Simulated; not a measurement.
# How long does PBE0 take for CH2BBrF?

CH2BBrF has 6 atoms, and is taken here with a charge of +1 and with spin multiplicity 3, which need not be its ground state. A run at the PBE0/def2-TZVPD level (189 basis functions) needed 1.7 min, on 1 thread of an AMD EPYC (Zen 3).

Neighbour distances include: C–Br 2.08 Å, B–Br 2.00 Å, B–F 1.26 Å, B–C 1.51 Å. Single point, run with an electronic-structure code. Settings: def2-TZVPD (189 functions); unrestricted. PBE0 took 1.7 min on 1 thread of an AMD EPYC (Zen 3). Result: energy −2737.28977 hartree.

Another geometry was used too. Neighbour distances include: C–Br 2.02 Å, B–Br 1.99 Å, B–F 1.25 Å, B–C 1.51 Å. Single point, run with an electronic-structure code. Settings: def2-SVP (84 functions); unrestricted; no search from other starts. r²SCAN-D4 took 11 s on 1 thread of an AMD EPYC (Zen 3). Result: energy −2737.15557 hartree.

The PBE0/def2-TZVPD run was launched with `dft run input.yaml --threads 1 --pin off --max-ram 2610MiB --events-out events.jsonl --progress --plain --runs-dir runs`.

Times are wall-clock times, each measured once on a host shared with other jobs, which makes it rough. The times of the program are those of a development build of December 2026. Unless noted, its times include a search for a lower state from other starts. Results belong to these settings; their convergence is not shown here.
